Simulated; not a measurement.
# GeAs: results and run times by method

GeAs has 2 atoms, and is taken here as neutral and with spin multiplicity 4, which need not be its ground state. A run at the CCSDT(Q)/aug-cc-pVTZ level (118 basis functions) finished in 39 s, on one NVIDIA H100 GPU and 2 threads of an AMD EPYC 7R13 (Zen 3). Every run below took under a minute.

Neighbour distances: Ge–As 2.36 Å. Single points, computed with an electronic-structure code. Settings: aug-cc-pVTZ (118 functions); unrestricted.

| Method | Energy (hartree) | Correlation energy (hartree) | Wall time | Hardware | Notes |
| --- | --- | --- | --- | --- | --- |
| PBE | −4312.21387 | – | 9.5 s | 1 × NVIDIA H100 + 2 threads, AMD EPYC 7R13 (Zen 3) |  |
| B97M-V | −4312.05047 | – | 12 s | 1 × NVIDIA H100 + 2 threads, AMD EPYC 7R13 (Zen 3) |  |
| r²SCAN | −4312.84163 | – | 9.0 s | 1 × NVIDIA H100 + 2 threads, AMD EPYC 7R13 (Zen 3) |  |
| HF | −4309.60621 | – | 24 s | 1 thread, AMD EPYC 7R13 (Zen 3) |  |
| B3LYP | −4312.95130 | – | 5.5 s | 1 × NVIDIA H100 + 2 threads, AMD EPYC 7R13 (Zen 3) |  |
| PBE0 | −4312.33158 | – | 5.5 s | 1 × NVIDIA H100 + 2 threads, AMD EPYC 7R13 (Zen 3) |  |
| ωB97M-V | −4312.62893 | – | 12 s | 1 × NVIDIA H100 + 2 threads, AMD EPYC 7R13 (Zen 3) |  |
| B2PLYP | −4312.04053 | – | 11 s | 1 × NVIDIA H100 + 2 threads, AMD EPYC 7R13 (Zen 3) | 28 frozen orbitals |
| RPA@PBE | −4309.89072 | −0.32392 | 23 s | 1 × NVIDIA H100 + 2 threads, AMD EPYC 7R13 (Zen 3) | 28 frozen orbitals |
| CCSD(T) | −4309.79645 | −0.19023 | 21 s | 1 × NVIDIA H100 + 2 threads, AMD EPYC 7R13 (Zen 3) | 28 frozen orbitals |
| CCSDT(Q) | −4309.79835 | −0.19213 | 39 s | 1 × NVIDIA H100 + 2 threads, AMD EPYC 7R13 (Zen 3) | 28 frozen orbitals |

No ratio to PBE is drawn for the higher levels, because of searches for a lower state. CCSDT(Q) lies 1.90 millihartree below CCSD(T).

Another geometry was used too. Neighbour distances: Ge–As 2.53 Å. Single points, run with an electronic-structure code.

| Method | Basis | Energy (hartree) | Correlation energy (hartree) | Wall time | Hardware | Notes |
| --- | --- | --- | --- | --- | --- | --- |
| PBE | cc-pVTZ (86 functions) | −4312.22004 | – | 14 s | 1 thread, Arm Neoverse V1 | unrestricted |
| MP2 | cc-pVDZ (54 functions) | −4309.61670 | −0.14772 | 7.5 s | 1 thread, Arm Neoverse V2 | 18 frozen orbitals; unrestricted |
| SC-NEVPT2(9,8) | 6-31G (58 functions) | −4308.90816 | – | 17 s | 1 thread, Arm Neoverse V2 | frozen core; restricted open-shell |

No ratio to PBE/cc-pVTZ is drawn for MP2/cc-pVDZ or SC-NEVPT2(9,8)/6-31G, since the runs differ in hardware and settings.

The CCSDT(Q)/aug-cc-pVTZ run was launched with `dft run in.yaml --threads 2 --pin off --events-out ev --progress --plain --max-ram 24576MiB --backend cuda --devices 0, --max-vram 18GiB`.

Each time is the wall time of a single run on a shared host, where other jobs can slow it. Other jobs may have used the GPU too. The times of the program are those of a development build of December 2026. Unless noted, its times include a search for a lower state from other starts. The results hold for the settings shown, and need not be converged.
